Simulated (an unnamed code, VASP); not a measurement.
# Mg16Se3S13 at 2 levels of theory: results, times and hardware

The system is a periodic cell of composition Mg16Se3S13. A run at the HSE06 level (64 atoms, 1×1×1 shifted k mesh) needed 26 s in the unnamed code, on one NVIDIA GB300 GPU and 8 threads of an Arm Neoverse V2.

Cell: 64 atoms, space group P1, edges of 10.468 Å, angles of 90°, 17.92 Å³ per atom. Single point with forces, populations and analysis of states, run with the unnamed code. Settings: plane waves to 420 eV with PAW; a 1×1×1 shifted k mesh; no spin polarisation; symmetry off. HSE06 took 26 s on one NVIDIA GB300 GPU and 8 threads of an Arm Neoverse V2. Result: gap 4.21 eV, largest force 0.029 eV/Å.

The cell is the same as above. Single point with forces and stress, computed with VASP 6.6.1. Settings: plane waves to 600 eV with PAW (Mg, S, Se); a 1×1×1 shifted k mesh; no spin polarisation; symmetry off; PBEsol with 1 MPI rank on an Intel Xeon 6975P-C (Granite Rapids). Result: gap 3.12 eV, pressure −0.1 GPa, largest force 0.014 eV/Å.

The HSE06 run was launched with `dft run in.yaml --threads 8 --pin off --max-ram 118750MiB --runs-dir r --events-out ev --progress --plain --backend cuda --devices 0,`.

Each time is the wall time of a single run on a shared host, where other jobs can slow it. Other jobs may have used the GPU too. The times of the unnamed code are those of a development build of December 2026. Gaps are read on the k mesh, which can miss the band edges. Results belong to these settings; their convergence is not shown here.
